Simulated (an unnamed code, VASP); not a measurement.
Timings for CdH2O2: PBE, HSE06 and more

The system is a crystal of composition CdH2O2. A run at the HSE06 level (5 atoms, 6×6×4 k mesh) took 50 s in the unnamed code, on 4 threads of an Arm Neoverse N1.

Cell: 5 atoms, space group P-3m1, edges of 3.502, 3.502 and 4.569 Å, angles of 90°, 90° and 120°, 9.71 Å³ per atom. Single points with forces, stress and bands on a path, run with the unnamed code. Settings: no spin polarisation. Hardware for each run: 4 threads of an Arm Neoverse N1.

Method  Basis        k mesh   Gap (eV)  Pressure (GPa)  Largest force (eV/Å)  Wall time  Notes
PBE     PAW, 420 eV  12×12×6  1.78      5.4             0.341                 4.2 s      also fields on a grid
r²SCAN  PAW, 500 eV  12×12×6  2.31      1.1             0.074                 7.2 s
HSE06   PAW, 420 eV  6×6×4    3.43      1.5             0.288                 50 s
PBE0    PAW, 420 eV  6×6×4    4.15      1.3             0.282                 49 s       also fields on a grid

No ratio to PBE is drawn for r²SCAN, HSE06 or PBE0, since the runs differ in settings.

Starting cell: 5 atoms, space group P-3m1, edges of 3.516, 3.516 and 4.643 Å, angles of 90°, 90° and 120°, 9.94 Å³ per atom. Relaxations of cell and atoms, computed with VASP 6.6.1. Settings: no spin polarisation. Each one ran with 1 MPI rank on an AMD EPYC (Zen 5).

Method  Basis                   k mesh   Relaxed volume (Å³/atom)  Gap (eV)
PBEsol  PAW (Cd, H, O), 600 eV  7×7×5    9.70                      1.57
r²SCAN  PAW (Cd, H, O), 660 eV  13×13×9  9.94                      2.25

The HSE06 run was launched with:
    dft run input.yaml --threads 4 --pin off --max-ram 5529MiB --backend cpu --events-out ev --progress --plain --runs-dir out

Each time is the wall time of a single run on a host shared with other jobs, which makes it rough. The unnamed code was a development build of December 2026, and later builds may differ in speed. Gaps are read on the k mesh, which can miss the band edges. The results hold for the settings shown, and need not be converged.
